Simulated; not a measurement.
How long does r²SCAN take for FeSi12C12?

The system is a supercell of composition FeSi12C12. A run at the r²SCAN level (25 atoms, 1×1×1 shifted k mesh) took 19 s, on 4 threads of an AMD EPYC 7R13 (Zen 3). Every run below took under a minute.

Starting cell: 25 atoms, edges of 6.162, 6.162 and 9.242 Å, angles of 60°, 9.92 Å³ per atom. Relaxation of the atoms, computed with an electronic-structure code. Further output: populations. Settings: plane waves to 420 eV with PAW; a 1×1×1 shifted k mesh; spin-polarised; symmetry off. PBEsol took 12 s on one NVIDIA H100 GPU and 4 threads of an AMD EPYC 7R13 (Zen 3). Result: gap 0.58 eV.

Cell: 25 atoms, edges of 6.162, 6.162 and 9.242 Å, angles of 60°, 9.92 Å³ per atom. Its atoms' positions may differ from those above. Single point with forces, populations and analysis of states, run with an electronic-structure code. Settings: plane waves to 500 eV with PAW; a 1×1×1 shifted k mesh; spin-polarised; symmetry off. r²SCAN took 19 s on 4 threads of an AMD EPYC 7R13 (Zen 3). Result: gap 0.46 eV, largest force 0.363 eV/Å.

The r²SCAN run was launched with:
    dft run in.yaml --threads 4 --pin off --max-ram 42750MiB --runs-dir r --events-out ev --progress --plain

Times are wall-clock times, each measured once on a host shared with other jobs, which makes it rough. Other jobs may have used the GPU too. The times of the program are those of a development build of December 2026. With spin, its times can include a search for a lower state. Gaps lie between the cell's highest filled and lowest empty level on the k mesh. The 1×1×1 mesh is coarse, and a denser one would cost more. Some runs may not have reached the lowest state. Results belong to these settings; their convergence is not shown here.
